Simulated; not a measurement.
How long does PBE0 take for Cu3Br6?

Cu3Br6 has 9 atoms, and is taken here with a charge of +1 and with spin multiplicity 1. A run at the PBE0-D4/def2-SVP level (285 basis functions) needed 46 s, on 4 threads of an Arm Neoverse V2.

Neighbour distances: Br–Br 2.78 Å, Cu–Br 2.34 to 2.54 Å, Cu–Cu 2.59 to 2.93 Å. Single points, run with an electronic-structure code. Settings: def2-SVP (285 functions); no search from other starts. Each run used 4 threads of an Arm Neoverse V2.

Method   Energy (hartree)  HOMO–LUMO gap (eV)  Wall time  Notes
PBE-D4   −20360.91324      0.24                11 s       started from an earlier run
PBE0-D4  −20361.39191      1.52                46 s

No ratio is drawn from the two times, since the runs differ in settings.

The PBE0-D4 run was launched with:
    dft run in.yaml --threads 4 --pin off --events-out ev --progress --plain --max-ram 6963MiB

Each time is the wall time of a single run on a host shared with other jobs, which makes it rough. The times of the program are those of a development build of December 2026. Results belong to these settings; their convergence is not shown here.
